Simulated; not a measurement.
# AlHOCl2: results and run times by method

AlHOCl2 has 5 atoms, and is taken here as neutral and with spin multiplicity 3, which need not be its ground state. A run at the PBE0-D4/def2-TZVP level (148 basis functions) took 11 s, on 4 threads of an Intel Xeon Platinum 8375C (Ice Lake). Every run below took under a minute.

Neighbour distances: Al–Cl 2.07 to 2.08 Å, Al–O 1.68 Å, O–H 0.96 Å. Single points, run with an electronic-structure code. Settings: def2-TZVP (148 functions); unrestricted; no search from other starts. Each one ran with 4 threads of an Intel Xeon Platinum 8375C (Ice Lake).
- PBE-D4 (started from an earlier run): 2.4 s; energy −1238.12113 hartree
- r²SCAN-D4 (started from an earlier run): 8.0 s; energy −1238.57669 hartree
- PBE0-D4: 11 s; energy −1238.19179 hartree

No ratio to PBE-D4 is drawn for r²SCAN-D4 or PBE0-D4, because of different settings or a start from an earlier run.

The PBE0-D4 run was launched with `dft run in.yaml --threads 4 --pin off --events-out ev --progress --plain --max-ram 3916MiB`.

Each time is the wall time of a single run on a host shared with other jobs, which makes it rough. The times of the program are those of a development build of December 2026. The results hold for the settings shown, and need not be converged.
